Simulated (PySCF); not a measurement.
# Timings for C3H6FNSSi2: mPW1PW91 and B3LYP

C3H6FNSSi2 (SMILES Fc1nc([SiH3])sc1[SiH3]) has 14 atoms, and is taken here as neutral and with spin multiplicity 1. A run at the B3LYP/def2-SVP level (154 basis functions) needed 37 s in PySCF, on 1 thread of an Intel Xeon at 2.5 GHz. Every run below took under five minutes.

Neighbour distances include: C–S 1.73 to 1.75 Å, Si–C 1.88 Å, C–F 1.34 Å, C–N 1.29 to 1.34 Å. NMR calculation, computed with PySCF 2.14.0 (with in-house routines). Settings: pcSseg-1 (187 functions); density fitting; continuum solvent, acetonitrile. mPW1PW91 took 86 s on 1 thread of an Intel Xeon at 2.5 GHz. Result: mean C shielding 29.4 ppm, mean H shielding 27.11 ppm, HOMO–LUMO gap 5.71 eV.

The geometry is the same as above. Single point, run with PySCF 2.14.0 (with in-house routines). Settings: def2-SVP (154 functions); density fitting; continuum solvent, acetonitrile. B3LYP took 37 s on 1 thread of an Intel Xeon at 2.5 GHz. Result: energy −1249.22474 hartree, HOMO–LUMO gap 5.35 eV, dipole 2.76 D.

A busy host probably lengthened the run of B3LYP.

Each time is the wall time of a single run on a shared host, where other jobs can slow it. Results belong to these settings; their convergence is not shown here.
